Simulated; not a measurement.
# What PBEsol and HSE06 cost for CdSi47C47

The system is a supercell of composition CdSi47C47. A run at the HSE06 level (95 atoms, 1×1×1 shifted k mesh) needed 16 s, on one NVIDIA GB200 GPU and 8 threads of an Arm Neoverse V2.

Cell: 95 atoms, edges of 9.234, 10.663 and 10.076 Å, angles of 90°, 10.44 Å³ per atom. Single point with forces, populations and analysis of states, computed with an electronic-structure code. Settings: plane waves to 420 eV with PAW; a 1×1×1 shifted k mesh; no spin polarisation; symmetry off. HSE06 took 16 s on one NVIDIA GB200 GPU and 8 threads of an Arm Neoverse V2. Result: largest force 0.248 eV/Å.

At one k point in this cell, the results of HSE06 may be off.

Starting cell: 95 atoms, edges of 9.234, 10.663 and 10.076 Å, angles of 90°, 10.44 Å³ per atom. Its atoms' positions may differ from those above. Relaxation of the atoms, run with an electronic-structure code. Further output: populations. Settings: plane waves to 420 eV with PAW; a 1×1×1 shifted k mesh; no spin polarisation; symmetry off. PBEsol took 4.2 s on one NVIDIA GB200 GPU and 8 threads of an Arm Neoverse V2. Result: gap 1.74 eV.

The HSE06 run was launched with `dft run in.yaml --threads 8 --pin off --max-ram 118750MiB --runs-dir r --events-out ev --progress --plain --backend cuda --devices 0, --max-vram 170GiB`.

Times are wall-clock times, each measured once on a shared host, where other jobs can slow it. Other jobs may have used the GPU too. The program was a development build of December 2026, and later builds may differ in speed. Gaps lie between the cell's highest filled and lowest empty level on the k mesh. Results belong to these settings; their convergence is not shown here.
